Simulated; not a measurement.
# C2H9SSi: results and run times by method

C2H9SSi (SMILES CC[SH+][SiH3]) has 13 atoms, and is taken here with a charge of +1 and with spin multiplicity 1. A run at the r²SCAN-D4/def2-SVP level (109 basis functions) needed 3.6 s, on 1 thread of an Arm Neoverse V1. Every run below took under ten seconds.

Neighbour distances include: Si–S 2.34 Å, C–S 1.85 Å, C–C 1.51 Å, S–H 1.34 Å. Single points, run with an electronic-structure code. Each one ran with 1 thread of an Arm Neoverse V1.
- r²SCAN-D4 (def2-SVP, 109 functions; no search from other starts): 3.6 s; energy −768.66114 hartree
- HF (STO-3G, 37 functions): 0.26 s; energy −758.68631 hartree

No ratio is drawn from the two times, since the runs differ in settings.

The r²SCAN-D4/def2-SVP run was launched with `dft run input.yaml --threads 1 --pin off --max-ram 2610MiB --events-out events.jsonl --progress --plain --runs-dir runs`.

Times are wall-clock times, each measured once on a host shared with other jobs, which makes it rough. The times of the program are those of a development build of December 2026. Unless noted, its times include a search for a lower state from other starts. The results hold for the settings shown, and need not be converged.
